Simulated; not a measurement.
# What PBE and HSE06 cost for VAl14N16

The system is a supercell of composition VAl14N16 with a charge of +1 per cell. A run at the HSE06 level (31 atoms, 1×1×1 shifted k mesh) took 14 s, on 8 threads of an Arm Neoverse V2, building on an earlier run. Every run below took under a minute.

Cell: 31 atoms, edges of 6.260, 6.260 and 10.035 Å, angles of 90°, 90° and 120°, 10.98 Å³ per atom. Single points with forces, computed with an electronic-structure code. Settings: a 1×1×1 shifted k mesh; no spin polarisation. Each one ran with 8 threads of an Arm Neoverse V2.

| Method | Basis | Gap (eV) | Largest force (eV/Å) | Wall time | Notes |
| --- | --- | --- | --- | --- | --- |
| PBE | PAW (an earlier set), 550 eV | 1.18 | 0.023 | 2.1 s |  |
| r²SCAN | PAW (an earlier set), 500 eV | 1.39 | 0.348 | 3.0 s |  |
| HSE06 | PAW (an earlier set), 420 eV | 2.39 | 1.031 | 14 s | started from an earlier run; also populations and analysis of states |

No ratio to PBE is drawn for r²SCAN or HSE06, since the runs differ in settings.

The HSE06 run was launched with `dft run input.yaml --threads 8 --pin off --max-ram 19783MiB --backend cpu --events-out ev --progress --plain --runs-dir out`.

Each time is the wall time of a single run on a host shared with other jobs, which makes it rough. The program was a development build of December 2026, and later builds may differ in speed. Gaps lie between the cell's highest filled and lowest empty level on the k mesh. The 1×1×1 mesh is coarse, and a denser one would cost more. Results belong to these settings; their convergence is not shown here.
